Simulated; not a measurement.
# The cost of calculations on C5H16BNSi

C5H16BNSi (SMILES BN([SiH2]C)C(C)(C)C) has 24 atoms, and is taken here as neutral and with spin multiplicity 3, which need not be its ground state. A run at the HSE06-D4/def2-SVPD level (292 basis functions) took 4.2 s, on one NVIDIA H100 GPU and 4 threads of an AMD EPYC 7R13 (Zen 3). Every run below took under a minute.

Neighbour distances include: Si–N 1.77 Å, Si–C 1.86 Å, C–N 1.48 Å, B–N 1.39 Å. Single points, run with an electronic-structure code. Settings: unrestricted.
- B3LYP5 (6-31G*, 148 functions; also forces): 10 s on 4 threads of an AMD EPYC 7R13 (Zen 3); energy −568.84932 hartree, dipole 5.44 D
- HSE06-D4 (def2-SVPD, 292 functions): 4.2 s on one NVIDIA H100 GPU and 4 threads of an AMD EPYC 7R13 (Zen 3); energy −568.36365 hartree

No ratio is drawn from the two times, since the runs differ in hardware and settings.

The HSE06-D4/def2-SVPD run was launched with `dft run in.yaml --threads 4 --pin off --events-out ev --progress --plain --max-ram 41984MiB --backend cuda --devices 0, --max-vram 37GiB`.

Each time is the wall time of a single run on a host shared with other jobs, which makes it rough. Other jobs may have used the GPU too. The times of the program are those of a development build of December 2026. Unless noted, its times include a search for a lower state from other starts. The results hold for the settings shown, and need not be converged.
